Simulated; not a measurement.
# C5H8O2: results and run times by method

C5H8O2 (SMILES CC1COC1C=O) has 15 atoms, and is taken here as neutral and with spin multiplicity 1. A run at the r²SCAN-D4/def2-SVP level (138 basis functions) finished in 9.7 s, on 2 threads of an Intel Xeon at 2.5 GHz (Skylake/Cascade Lake). Every run below took under ten seconds.

Neighbour distances: C–O 1.20 to 1.43 Å, C–C 1.50 to 1.55 Å, C–H 1.09 to 1.11 Å. Single points, computed with an electronic-structure code. Each one ran with 2 threads of an Intel Xeon at 2.5 GHz (Skylake/Cascade Lake).

| Method | Basis | Energy (hartree) | HOMO–LUMO gap (eV) | Wall time | Notes |
| --- | --- | --- | --- | --- | --- |
| r²SCAN-D4 | def2-SVP (138 functions) | −345.28630 | 3.97 | 9.7 s | no search from other starts |
| HF | STO-3G (43 functions) | −339.33252 | – | 2.4 s |  |

No cost ratio is given, since the runs differ in settings.

The r²SCAN-D4/def2-SVP run was launched with `dft run input.yaml --threads 2 --pin off --max-ram 5220MiB --events-out events.jsonl --progress --plain --runs-dir runs`.

Times are wall-clock times, each measured once on a shared host, where other jobs can slow it. The times of the program are those of a development build of December 2026. Unless noted, its times include a search for a lower state from other starts. Results belong to these settings; their convergence is not shown here.
